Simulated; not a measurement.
# What PBE and CCSD(T) cost for CH6B2O

CH6B2O has 10 atoms, and is taken here as neutral and with spin multiplicity 1. A run at the CCSD(T)/def2-TZVPP level (208 basis functions) finished in 40 s, on 2 threads of an Intel Xeon Platinum 8581C (Emerald Rapids). Every run below took under a minute.

Neighbour distances include: C–O 1.28 Å, B–C 1.52 to 1.53 Å, B–B 1.99 Å, O–H 0.97 Å. Single points, computed with an electronic-structure code. Settings: def2-TZVPP (208 functions). Each one ran with 2 threads of an Intel Xeon Platinum 8581C (Emerald Rapids).
- PBE-D4: 1.8 s; energy −166.42205 hartree
- r²SCAN-D4: 2.4 s; energy −166.54154 hartree
- B3LYP-D4: 2.1 s; energy −166.66236 hartree
- PBE0-D4: 1.8 s; energy −166.43830 hartree, HOMO–LUMO gap 5.90 eV
- ωB97M-V: 6.5 s; energy −166.55531 hartree
- CCSD(T) (4 frozen orbitals): 40 s; energy −166.27065 hartree, correlation energy −0.69545 hartree

At the same numerical settings on the same kind of machine, r²SCAN-D4 took about 1.3 times as long as PBE-D4, ωB97M-V about 3.7 times and CCSD(T) about 22 times.

The CCSD(T) run was launched with `dft run in.yaml --threads 2 --pin off --events-out ev --progress --plain --max-ram 4352MiB`.

Each time is the wall time of a single run on a shared host, where other jobs can slow it. The program was a development build of December 2026, and later builds may differ in speed. Unless noted, its times include a search for a lower state from other starts. The results hold for the settings shown, and need not be converged.
